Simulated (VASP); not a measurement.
How long does r²SCAN take for OsO?

The system is a crystal of composition OsO. A run at the r²SCAN level (2 atoms, 14×14×14 k mesh) took 2.3 min in VASP, with 1 MPI rank on an AMD EPYC (Zen 5). Every run below took under five minutes.

Cell: 2 atoms, space group F-43m, edges of 3.280 Å, angles of 60°, 12.47 Å³ per atom. Single points, computed with VASP 6.6.1. Settings: no spin polarisation.

Method  Basis                k mesh    Gap (eV)  Pressure (GPa)  Wall time  Hardware
PBE     PAW (O, Os), 520 eV  20×20×20  none      2.8             34 s       1 MPI rank, AMD EPYC 9R45 (Zen 5)
r²SCAN  PAW (O, Os), 660 eV  14×14×14  none      −1.7            2.3 min    1 MPI rank, AMD EPYC (Zen 5)

No cost ratio is given, since the runs differ in hardware and settings. The time of r²SCAN includes a first step with PBE, which took 32 s.

Each step of the r²SCAN run was launched with:
    mpirun -np 1 vasp_std > vasp.out

Times are wall-clock times, each measured once on a shared host, where other jobs can slow it. Results belong to these settings; their convergence is not shown here.
